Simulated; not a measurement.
SiF4 at 2 levels of theory: results, times and hardware

SiF4 has 5 atoms, and is taken here as neutral and with spin multiplicity 1. A run at the r²SCAN-D4/def2-SVP level (74 basis functions) took 4.2 s, on 1 thread of an AMD EPYC (Zen 3).

Neighbour distances: Si–F 1.62 Å, F–F 1.40 Å. No bond of normal length joins SiF2 and F2, which come within 3.11 Å. Single points, computed with an electronic-structure code. Each one ran with 1 thread of an AMD EPYC (Zen 3).

Method     Basis                    Energy (hartree)  Wall time  Notes
r²SCAN-D4  def2-SVP (74 functions)  −688.15616        4.2 s      no search from other starts
HF         STO-3G (29 functions)    −677.65673        0.71 s

No cost ratio is given, since the runs differ in settings.

The r²SCAN-D4/def2-SVP run was launched with:
    dft run input.yaml --threads 1 --pin off --max-ram 2610MiB --events-out events.jsonl --progress --plain --runs-dir runs

Times are wall-clock times, each measured once on a host shared with other jobs, which makes it rough. The times of the program are those of a development build of December 2026. Unless noted, its times include a search for a lower state from other starts. Results belong to these settings; their convergence is not shown here.
